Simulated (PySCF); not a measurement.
C8H9N: results and run times by method

C8H9N (SMILES c1ccc(N2CC2)cc1) has 18 atoms, and is taken here as neutral and with spin multiplicity 1. An NMR calculation at the PBE0/6-31++G** level (216 basis functions) finished in 27 s in PySCF, on 1 thread of an Intel Xeon 6975P-C (Granite Rapids). Every run below took under a minute.

Neighbour distances: C–N 1.39 to 1.43 Å, C–C 1.38 to 1.48 Å, C–H 1.08 to 1.09 Å. NMR calculations, computed with PySCF 2.14.0 (with in-house routines). Settings: density fitting. Each run used 1 thread of an Intel Xeon 6975P-C (Granite Rapids).

Method  Basis                      Mean C shielding (ppm)  Mean H shielding (ppm)  HOMO–LUMO gap (eV)  Wall time
revPBE  pcSseg-1 (198 functions)   79.1                    26.95                   4.06                31 s
PBE0    6-31++G** (216 functions)  98.7                    26.85                   5.91                27 s

No ratio is drawn from the two times, since the runs differ in settings.

Times are wall-clock times, each measured once on a shared host, where other jobs can slow it. The results hold for the settings shown, and need not be converged.
